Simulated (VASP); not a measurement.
# ScB2 at 2 levels of theory: results, times and hardware

The system is a crystal of composition ScB2. A relaxation of cell and atoms at the r²SCAN level (3 atoms, 9×9×9 k mesh) needed 4.8 min in VASP, with 1 MPI rank on an Intel Xeon Platinum 8259CL (Cascade Lake). Every run below took under ten minutes.

Starting cell: 3 atoms, space group Fm-3m, edges of 3.557 Å, angles of 60°, 10.61 Å³ per atom. Relaxations of cell and atoms, computed with VASP 6.6.1. Settings: a 9×9×9 k mesh; no spin polarisation.
- PBEsol (plane waves to 500 eV with PAW (B, Sc_sv)): 63 s with 1 MPI rank on an AMD EPYC 7R13 (Zen 3); relaxed volume 12.71 Å³/atom, no gap
- r²SCAN (plane waves to 550 eV with PAW (B, Sc_sv)): 4.8 min with 1 MPI rank on an Intel Xeon Platinum 8259CL (Cascade Lake); relaxed volume 13.25 Å³/atom, no gap

No ratio is drawn from the two times, since the runs differ in hardware and settings. The time of r²SCAN includes a first relaxation with PBE, which took 66 s. A busy host probably lengthened the run of PBEsol.

Each step of the r²SCAN run was launched with `mpirun -np 1 vasp_std > vasp.out`.

Times are wall-clock times, each measured once on a shared host, where other jobs can slow it. The results hold for the settings shown, and need not be converged.
